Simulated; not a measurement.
# The cost of calculations on CH4F2NSi

CH4F2NSi (SMILES C=[NH+][SiH](F)F) has 9 atoms, and is taken here with a charge of +1 and with spin multiplicity 1. A run at the CCSD(T)/def2-SVP level (94 basis functions) took 9.9 s, on 1 thread of an Intel Xeon Platinum 8488C (Sapphire Rapids). Every run below took under a minute.

Neighbour distances include: Si–F 1.59 Å, Si–N 1.86 Å, C–N 1.28 Å, Si–H 1.46 Å. Single points, run with an electronic-structure code. Each run used 1 thread of an Intel Xeon Platinum 8488C (Sapphire Rapids).

| Method | Basis | Energy (hartree) | Correlation energy (hartree) | HOMO–LUMO gap (eV) | Wall time | Notes |
| --- | --- | --- | --- | --- | --- | --- |
| PBE0 | def2-TZVPD (233 functions) | −584.02215 | – | 8.00 | 9.6 s | also forces |
| MP2 | def2-TZVPP (222 functions) | −583.46415 | −0.96012 | – | 6.6 s | 9 frozen orbitals |
| CCSD(T) | def2-SVP (94 functions) | −582.81889 | −0.79870 | – | 9.9 s | 9 frozen orbitals |

No ratio to PBE0/def2-TZVPD is drawn for MP2/def2-TZVPP or CCSD(T)/def2-SVP, since the runs differ in settings.

Another geometry was used too. Neighbour distances include: Si–F 1.57 Å, Si–N 1.85 Å, C–N 1.26 Å, Si–H 1.43 Å. Single point, computed with an electronic-structure code. Settings: def2-SVP (94 functions); no search from other starts. r²SCAN-D4 took 1.7 s on 1 thread of an Intel Xeon Platinum 8488C (Sapphire Rapids). Result: energy −583.80654 hartree, HOMO–LUMO gap 6.13 eV.

The CCSD(T)/def2-SVP run was launched with `dft run input.yaml --threads 1 --pin off --max-ram 2610MiB --events-out events.jsonl --progress --plain --runs-dir runs`.

Times are wall-clock times, each measured once on a shared host, where other jobs can slow it. The times of the program are those of a development build of December 2026. Unless noted, its times include a search for a lower state from other starts. Results belong to these settings; their convergence is not shown here.
